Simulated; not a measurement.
# The cost of calculations on Pt3

Pt3 has 3 atoms, and is taken here as neutral and with spin multiplicity 1. A run at the CCSD(T)/def2-TZVPP level (168 basis functions) finished in 95 s, on 4 threads of an Arm Neoverse V1, building on an earlier run. Every run below took under five minutes.

Neighbour distances: Pt–Pt 2.47 Å. Single points, run with an electronic-structure code. Settings: no search from other starts; core potential; started from an earlier run. Hardware for each run: 4 threads of an Arm Neoverse V1.

| Method | Basis | Energy (hartree) | Correlation energy (hartree) | HOMO–LUMO gap (eV) | Wall time | Notes |
| --- | --- | --- | --- | --- | --- | --- |
| LDA | def2-TZVP (120 functions) | −357.52289 | – | – | 0.75 s |  |
| PBE-D4 | def2-TZVP (120 functions) | −358.16782 | – | 0.09 | 1.2 s |  |
| r²SCAN-D4 | def2-TZVP (120 functions) | −358.16828 | – | 0.40 | 3.3 s |  |
| B3LYP-D4 | def2-TZVP (120 functions) | −358.14194 | – | 1.96 | 1.7 s |  |
| HSE06-D4 | def2-TZVP (120 functions) | −357.98122 | – | 1.67 | 2.5 s |  |
| LC-ωPBE | def2-TZVP (120 functions) | −358.00053 | – | 7.26 | 3.0 s |  |
| MP2 | def2-TZVP (120 functions) | −356.57952 | −1.39676 | – | 1.5 s | no frozen orbitals |
| RPA@PBE | def2-TZVP (120 functions) | −356.84354 | −1.72510 | – | 12 s | no frozen orbitals |
| CCSD(T) | def2-TZVPP (168 functions) | −356.99912 | −1.80962 | – | 95 s | no frozen orbitals |

No ratio to PBE-D4/def2-TZVP is drawn for the higher levels, because of different settings or a start from an earlier run.

The CCSD(T)/def2-TZVPP run was launched with `dft run in.yaml --threads 4 --pin off --events-out ev --progress --plain --max-ram 3916MiB`.

Times are wall-clock times, each measured once on a host shared with other jobs, which makes it rough. The times of the program are those of a development build of December 2026. Results belong to these settings; their convergence is not shown here.
